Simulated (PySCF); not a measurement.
# What BLYP and TPSSh cost for LaCl4

LaCl4 has 5 atoms, and is taken here with a charge of −1 and with spin multiplicity 1. A run at the TPSSh level (105 basis functions) finished in 6.9 s in PySCF, on 2 threads of an Arm Neoverse V2, building on an earlier run.

Neighbour distances: La–Cl 2.67 Å. Single points with forces, computed with PySCF 2.14.0. Settings: La lcecp-1-SVP with ECP46, Cl def2-SVP (105 functions); density fitting; started from an earlier run. Each run used 2 threads of an Arm Neoverse V2.
- BLYP: 5.2 s; energy −1872.21132 hartree, HOMO–LUMO gap 5.43 eV
- TPSSh: 6.9 s; energy −1872.33940 hartree, HOMO–LUMO gap 6.74 eV

No cost ratio is given, because of a start from an earlier run.

The TPSSh run was launched with `OMP_NUM_THREADS=2 python run.py`.

Each time is the wall time of a single run on a shared host, where other jobs can slow it. Results belong to these settings; their convergence is not shown here.
